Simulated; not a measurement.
# Timings for InSi17N23: PBEsol and HSE06

The system is a supercell of composition InSi17N23 with a charge of +1 per cell. A run at the HSE06 level (41 atoms, 1×1×1 shifted k mesh) took 2.0 min, on 7 threads of an Arm Neoverse V2. Every run below took under five minutes.

Starting cell: 41 atoms, edges of 7.625, 7.625 and 8.731 Å, angles of 90°, 90° and 120°, 10.72 Å³ per atom. Relaxation of the atoms, run with an electronic-structure code. Further output: populations. Settings: plane waves to 420 eV with PAW; a 1×1×1 shifted k mesh; spin-polarised; symmetry off. PBEsol took 49 s on 7 threads of an Arm Neoverse V2. Result: gap 0.20 eV, net moment 1.00 μB.

Cell: 41 atoms, edges of 7.625, 7.625 and 8.731 Å, angles of 90°, 90° and 120°, 10.72 Å³ per atom. Its atoms' positions may differ from those above. Single point with forces, populations and analysis of states, computed with an electronic-structure code. Settings: plane waves to 420 eV with PAW; a 1×1×1 shifted k mesh; spin-polarised; symmetry off. HSE06 took 2.0 min on 7 threads of an Arm Neoverse V2. Result: gap 0.67 eV, largest force 0.553 eV/Å, net moment 1.00 μB.

At one k point in this cell, the results of HSE06 may be off. The forces show that the atoms are well away from equilibrium.

The HSE06 run was launched with `dft run in.yaml --threads 7 --pin off --max-ram 13300MiB --runs-dir r --events-out ev --progress --plain`.

Each time is the wall time of a single run on a host shared with other jobs, which makes it rough. The times of the program are those of a development build of December 2026. With spin, its times can include a search for a lower state. Gaps lie between the cell's highest filled and lowest empty level on the k mesh. The 1×1×1 mesh is coarse, and a denser one would cost more. The results hold for the settings shown, and need not be converged.
